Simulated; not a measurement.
# C3H5B: results and run times by method

C3H5B has 9 atoms, and is taken here as neutral and with spin multiplicity 1. A run at the CCSD(T)/def2-TZVPP level (194 basis functions) finished in 51 s, on 2 threads of an Arm Neoverse V1.

Neighbour distances: C–C 1.26 to 1.36 Å, B–C 1.74 Å, C–H 1.09 to 1.26 Å, B–H 1.18 to 1.33 Å. Single points, computed with an electronic-structure code. Settings: def2-TZVPP (194 functions). Hardware for each run: 2 threads of an Arm Neoverse V1.
- PBE-D4: 2.0 s; energy −141.78373 hartree
- r²SCAN-D4: 4.2 s; energy −141.88781 hartree
- B3LYP-D4: 2.9 s; energy −141.99778 hartree
- PBE0-D4: 2.8 s; energy −141.79293 hartree, HOMO–LUMO gap 4.02 eV
- ωB97M-V: 8.5 s; energy −141.89886 hartree
- CCSD(T) (4 frozen orbitals): 51 s; energy −141.63740 hartree, correlation energy −0.65505 hartree

On like hardware and at like settings, r²SCAN-D4 took about 2.1 times as long as PBE-D4, ωB97M-V about 4.2 times and CCSD(T) about 25 times.

The CCSD(T) run was launched with `dft run in.yaml --threads 2 --pin off --events-out ev --progress --plain --max-ram 4352MiB`.

Each time is the wall time of a single run on a shared host, where other jobs can slow it. The times of the program are those of a development build of December 2026. Unless noted, its times include a search for a lower state from other starts. Results belong to these settings; their convergence is not shown here.
